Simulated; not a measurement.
# C6H18W2 at 6 levels of theory: results, times and hardware

C6H18W2 has 26 atoms, and is taken here as neutral and with spin multiplicity 1. A run at the RPA@PBE/def2-TZVP level (374 basis functions) finished in 30 s, on 4 threads of an Arm Neoverse V2, building on an earlier run.

Neighbour distances: W–W 2.31 Å, W–C 2.11 Å, C–H 1.10 to 1.11 Å. Single points, computed with an electronic-structure code. Settings: def2-TZVP (374 functions); no search from other starts; core potential; started from an earlier run. Hardware for each run: 4 threads of an Arm Neoverse V2.
- BLYP-D4: 8.5 s; energy −373.61370 hartree, HOMO–LUMO gap 2.85 eV
- PBE-D4: 8.0 s; energy −373.50680 hartree, HOMO–LUMO gap 2.88 eV
- r²SCAN-D4: 15 s; energy −373.66874 hartree, HOMO–LUMO gap 3.18 eV
- PBE0-D4 (also forces): 20 s; energy −373.42353 hartree, HOMO–LUMO gap 4.69 eV
- MP2 (6 frozen orbitals): 24 s; energy −372.44254 hartree, correlation energy −2.02727 hartree
- RPA@PBE (6 frozen orbitals): 30 s; energy −373.30087 hartree, correlation energy −3.00103 hartree

No ratio to PBE-D4 is drawn for the higher levels, because of different settings or a start from an earlier run.

The RPA@PBE run was launched with `dft run in.yaml --threads 4 --pin off --events-out ev --progress --plain --max-ram 6963MiB`.

Each time is the wall time of a single run on a host shared with other jobs, which makes it rough. The program was a development build of December 2026, and later builds may differ in speed. The results hold for the settings shown, and need not be converged.
